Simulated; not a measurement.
# The cost of calculations on CH2ClFGaTe

CH2ClFGaTe has 7 atoms, and is taken here with a charge of +1 and with spin multiplicity 1. A run at the r²SCAN-D4/def2-SVP level (114 basis functions) needed 3.6 s, on 2 threads of an Arm Neoverse V1.

Neighbour distances include: Te–Cl 2.58 Å, Te–F 2.01 Å, C–Te 1.96 Å, Ga–Cl 2.36 Å. Single points, computed with an electronic-structure code. Hardware for each run: 2 threads of an Arm Neoverse V1.
- r²SCAN-D4 (def2-SVP, 114 functions; no search from other starts; core potential): 3.6 s; energy −2791.46468 hartree
- HF (STO-3G, 66 functions): 12 s; energy −9038.87924 hartree

No cost ratio is given, since the runs differ in settings.

The r²SCAN-D4/def2-SVP run was launched with `dft run input.yaml --threads 2 --pin off --max-ram 4350MiB --events-out events.jsonl --progress --plain --runs-dir runs`.

Times are wall-clock times, each measured once on a host shared with other jobs, which makes it rough. The times of the program are those of a development build of December 2026. Unless noted, its times include a search for a lower state from other starts. Results belong to these settings; their convergence is not shown here.
